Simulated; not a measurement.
# Hf8N7: results and run times by method

The system is a supercell of composition Hf8N7. A run at the r²SCAN level (15 atoms, 4×4×4 k mesh) took 12 s, on 8 threads of an Intel Xeon 6975P-C (Granite Rapids). Every run below took under a minute.

Cell: 15 atoms, edges of 6.432 Å, angles of 60°, 12.54 Å³ per atom. Single points with forces, run with an electronic-structure code. Settings: a 4×4×4 k mesh; no spin polarisation. Hardware for each run: 8 threads of an Intel Xeon 6975P-C (Granite Rapids).

| Method | Basis | Gap (eV) | Largest force (eV/Å) | Wall time |
| --- | --- | --- | --- | --- |
| LDA | PAW (an earlier set), 420 eV | none | 0.313 | 8.7 s |
| PBEsol | PAW (an earlier set), 420 eV | none | 0.193 | 10 s |
| r²SCAN | PAW (an earlier set), 500 eV | none | 0.088 | 12 s |

No ratio to LDA is drawn for r²SCAN, since the runs differ in settings.

The r²SCAN run was launched with `dft run input.yaml --threads 8 --pin off --max-ram 18841MiB --backend cpu --events-out ev --progress --plain --runs-dir out`.

Each time is the wall time of a single run on a host shared with other jobs, which makes it rough. The program was a development build of December 2026, and later builds may differ in speed. Results belong to these settings; their convergence is not shown here.
